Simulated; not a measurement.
# Cu2O2 at 6 levels of theory: results, times and hardware

Cu2O2 has 4 atoms, and is taken here as neutral and with spin multiplicity 1. A run at the CCSD(T)/def2-TZVPP level (190 basis functions) took 63 s, on 4 threads of an Arm Neoverse V2, building on an earlier run. Every run below took under five minutes.

Neighbour distances: Cu–O 1.81 Å, O–O 1.41 Å. Single points, run with an electronic-structure code. Settings: no search from other starts; started from an earlier run. Hardware for each run: 4 threads of an Arm Neoverse V2.

| Method | Basis | Energy (hartree) | Correlation energy (hartree) | HOMO–LUMO gap (eV) | Dipole (D) | Wall time | Notes |
| --- | --- | --- | --- | --- | --- | --- | --- |
| PBE-D4 | def2-TZVP (152 functions) | −3430.82008 | – | 0.90 | 2.51 | 1.7 s | also forces |
| r²SCAN-D4 | def2-TZVP (152 functions) | −3431.33611 | – | 1.14 | – | 3.0 s |  |
| B3LYP-D4 | def2-TZVP (152 functions) | −3431.53444 | – | 2.30 | – | 2.2 s |  |
| PBE0-D4 | def2-TZVP (152 functions) | −3430.77701 | – | 2.70 | – | 2.0 s |  |
| ωB97X-V | def2-TZVP (152 functions) | −3431.04107 | – | 6.66 | – | 5.5 s |  |
| CCSD(T) | def2-TZVPP (190 functions) | −3428.91636 | −1.42123 | – | – | 63 s | 20 frozen orbitals |

No ratio to PBE-D4/def2-TZVP is drawn for the higher levels, since the runs differ in settings. The T1 diagnostic reaches 0.063, so coupled cluster is less dependable here than usual.

The CCSD(T)/def2-TZVPP run was launched with `dft run in.yaml --threads 4 --pin off --events-out ev --progress --plain --max-ram 3916MiB`.

Times are wall-clock times, each measured once on a shared host, where other jobs can slow it. The program was a development build of December 2026, and later builds may differ in speed. Results belong to these settings; their convergence is not shown here.
